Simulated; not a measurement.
# How long does CCSD(T) take for C3H4BrNOSi?

C3H4BrNOSi (SMILES [SiH3]c1ncoc1Br) has 11 atoms, and is taken here as neutral and with spin multiplicity 1. A run at the CCSD(T)/def2-SVP level (140 basis functions) finished in 16 s, on 2 threads of an Intel Xeon 6975P-C (Granite Rapids). Every run below took under a minute.

Neighbour distances include: C–Br 1.86 Å, Si–C 1.88 Å, C–O 1.37 Å, C–N 1.30 to 1.40 Å. Single points, computed with an electronic-structure code. Each one ran with 2 threads of an Intel Xeon 6975P-C (Granite Rapids).

| Method | Basis | Energy (hartree) | Correlation energy (hartree) | Wall time | Notes |
| --- | --- | --- | --- | --- | --- |
| MP2 | def2-TZVPP (301 functions) | −3107.95499 | −1.29929 | 11 s | 19 frozen orbitals |
| CCSD(T) | def2-SVP (140 functions) | −3107.08905 | −1.13567 | 16 s | 19 frozen orbitals |

No ratio is drawn from the two times, since the runs differ in settings.

Another geometry was used too. Neighbour distances include: C–Br 1.86 Å, Si–C 1.88 Å, C–O 1.34 to 1.35 Å, C–N 1.29 to 1.37 Å. Single point, computed with an electronic-structure code. Settings: def2-SVP (140 functions); no search from other starts. r²SCAN-D4 took 1.5 s on 2 threads of an Intel Xeon 6975P-C (Granite Rapids). Result: energy −3109.56461 hartree, HOMO–LUMO gap 4.86 eV.

The CCSD(T)/def2-SVP run was launched with `dft run input.yaml --threads 2 --pin off --max-ram 5220MiB --events-out events.jsonl --progress --plain --runs-dir runs`.

Times are wall-clock times, each measured once on a shared host, where other jobs can slow it. The times of the program are those of a development build of December 2026. Unless noted, its times include a search for a lower state from other starts. The results hold for the settings shown, and need not be converged.
